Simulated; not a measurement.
# What PBEsol and r²SCAN cost for Al7BN8

The system is a periodic cell of composition Al7BN8. A run at the r²SCAN level (96 atoms, 1×1×1 shifted k mesh) needed 3.3 s, on one NVIDIA GB200 GPU and 8 threads of an Arm Neoverse V2.

Cell: 96 atoms, space group P1, edges of 9.155, 10.549 and 9.766 Å, angles of 90°, 9.82 Å³ per atom. Single point with forces, populations and analysis of states, run with an electronic-structure code. Settings: plane waves to 500 eV with PAW; a 1×1×1 shifted k mesh; no spin polarisation; symmetry off. r²SCAN took 3.3 s on one NVIDIA GB200 GPU and 8 threads of an Arm Neoverse V2. Result: gap 5.73 eV, largest force 0.337 eV/Å.

Starting cell: 96 atoms, space group P1, edges of 9.135, 10.548 and 9.780 Å, angles of 90°, 9.82 Å³ per atom. Relaxation of the atoms and part of the cell, run with an electronic-structure code. Further output: populations. Settings: plane waves to 420 eV with PAW; a 1×1×1 shifted k mesh; no spin polarisation; symmetry off. PBEsol took 4.6 s on one NVIDIA GB200 GPU and 8 threads of an Arm Neoverse V2. Result: relaxed volume 9.82 Å³/atom, gap 5.01 eV.

The r²SCAN run was launched with `dft run in.yaml --threads 8 --pin off --max-ram 118750MiB --runs-dir r --events-out ev --progress --plain --backend cuda --devices 0, --max-vram 170GiB`.

Times are wall-clock times, each measured once on a shared host, where other jobs can slow it. Other jobs may have used the GPU too. The times of the program are those of a development build of December 2026. Gaps are read on the k mesh, which can miss the band edges. Results belong to these settings; their convergence is not shown here.
